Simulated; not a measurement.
# CClF2Sn at 4 levels of theory: results, times and hardware

CClF2Sn (SMILES F[C](F)=[Sn-][Cl]) has 5 atoms, and is taken here with a charge of −1 and with spin multiplicity 1. A run at the CCSD(T)/def2-SVPD level (125 basis functions) finished in 32 s, on 2 threads of an Arm Neoverse V1.

Neighbour distances: Sn–Cl 2.55 Å, Sn–C 2.08 Å, C–F 1.35 to 1.37 Å. Single points, run with an electronic-structure code. Settings: core potential. Each one ran with 2 threads of an Arm Neoverse V1.
- PBE0 (def2-TZVPD, 219 functions; also forces): 8.4 s; energy −912.10185 hartree, HOMO–LUMO gap 3.68 eV
- MP2 (def2-TZVPPD, 224 functions; 12 frozen orbitals): 8.7 s; energy −910.92514 hartree, correlation energy −1.18475 hartree
- CCSD(T) (def2-SVPD, 125 functions; 12 frozen orbitals): 32 s; energy −910.14655 hartree, correlation energy −0.84611 hartree

No ratio to PBE0/def2-TZVPD is drawn for MP2/def2-TZVPPD or CCSD(T)/def2-SVPD, since the runs differ in settings.

Another geometry was used too. Neighbour distances: Sn–Cl 2.49 Å, Sn–C 2.07 Å, C–F 1.38 to 1.40 Å. Single point, run with an electronic-structure code. Settings: def2-SVPD (125 functions); no search from other starts; core potential. r²SCAN-D4 took 2.6 s on 2 threads of an Arm Neoverse V1. Result: energy −912.00017 hartree.

The CCSD(T)/def2-SVPD run was launched with `dft run input.yaml --threads 2 --pin off --max-ram 4350MiB --events-out events.jsonl --progress --plain --runs-dir runs`.

Each time is the wall time of a single run on a shared host, where other jobs can slow it. The times of the program are those of a development build of December 2026. Unless noted, its times include a search for a lower state from other starts. The results hold for the settings shown, and need not be converged.
